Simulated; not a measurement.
How long does r²SCAN take for ScCd?

The system is a crystal of composition ScCd. A relaxation of cell and atoms at the r²SCAN level (2 atoms, 16×16×16 k mesh) finished in 70 s, on 1 thread of an Arm Neoverse V1.

Starting cell: 2 atoms, space group Pm-3m, edges of 3.526 Å, angles of 90°, 21.92 Å³ per atom. Relaxations of cell and atoms, computed with an electronic-structure code. Settings: a 16×16×16 k mesh; no spin polarisation.

Method  Basis        Relaxed volume (Å³/atom)  Gap (eV)  Wall time  Hardware                   Notes
PBE     PAW, 420 eV  22.23                     none      24 s       1 thread, Arm Neoverse V2  also fields on a grid
r²SCAN  PAW, 500 eV  21.84                     none      70 s       1 thread, Arm Neoverse V1

No ratio is drawn from the two times, since the runs differ in hardware and settings.

The r²SCAN run was launched with:
    dft run input.yaml --threads 1 --pin off --max-ram 2560MiB --backend cpu --events-out ev --progress --plain --runs-dir out

Times are wall-clock times, each measured once on a shared host, where other jobs can slow it. The times of the program are those of a development build of December 2026. Results belong to these settings; their convergence is not shown here.
